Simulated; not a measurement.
# CH10N2SiSn: results and run times by method

CH10N2SiSn (SMILES N[CH](N)[SnH2][SiH3]) has 15 atoms, and is taken here as neutral and with spin multiplicity 1. A geometry optimisation at the PBE0/def2-SVP level (136 basis functions) finished in 45 s, on 2 threads of an Arm Neoverse V2.

Neighbour distances at the start include: Sn–Si 2.53 Å, Sn–C 2.08 Å, C–N 1.46 to 1.47 Å, Sn–H 1.72 to 1.80 Å. Geometry optimisations, run with an electronic-structure code. Settings: def2-SVP (136 functions); core potential. Each run used 2 threads of an Arm Neoverse V2.
- LDA: 19 s; energy −654.34345 hartree, dipole 2.49 D
- PBE0: 45 s; energy −656.87562 hartree, dipole 2.51 D

No ratio is drawn from the two times, because of possibly different numbers of steps.

The PBE0 run was launched with `dft run input.yaml --threads 2 --pin off --max-ram 3072MiB --backend cpu --events-out ev --progress --plain --runs-dir out`.

Each time is the wall time of a single run on a host shared with other jobs, which makes it rough. The program was a development build of December 2026, and later builds may differ in speed. Unless noted, its times include a search for a lower state from other starts. The results hold for the settings shown, and need not be converged.
